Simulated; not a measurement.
# What PBE and CCSD(T) cost for C2H3OS

C2H3OS has 7 atoms, and is taken here with a charge of −1 and with spin multiplicity 1. A run at the CCSD(T)/def2-TZVPPD level (216 basis functions) took 1.7 min, on 2 threads of an Arm Neoverse V2. Every run below took under five minutes.

Neighbour distances include: C–S 1.56 to 1.74 Å, C–O 1.41 Å, S–H 1.43 Å, O–H 0.97 Å. Single points, computed with an electronic-structure code. Settings: def2-TZVPPD (216 functions). Hardware for each run: 2 threads of an Arm Neoverse V2.

| Method | Energy (hartree) | Correlation energy (hartree) | HOMO–LUMO gap (eV) | Wall time | Notes |
| --- | --- | --- | --- | --- | --- |
| PBE-D4 | −550.97153 | – | – | 2.3 s |  |
| r²SCAN-D4 | −551.19571 | – | – | 5.5 s |  |
| B3LYP-D4 | −551.32758 | – | – | 4.0 s |  |
| PBE0-D4 | −550.98599 | – | 3.50 | 3.2 s |  |
| ωB97M-V | −551.20956 | – | – | 12 s |  |
| CCSD(T) | −550.52505 | −0.85299 | – | 1.7 min | 8 frozen orbitals |

With matching settings and hardware, r²SCAN-D4 took about 2.4 times as long as PBE-D4, ωB97M-V about 5.2 times and CCSD(T) about 44 times.

The CCSD(T) run was launched with `dft run in.yaml --threads 2 --pin off --events-out ev --progress --plain --max-ram 4352MiB`.

Each time is the wall time of a single run on a host shared with other jobs, which makes it rough. The times of the program are those of a development build of December 2026. Unless noted, its times include a search for a lower state from other starts. Results belong to these settings; their convergence is not shown here.
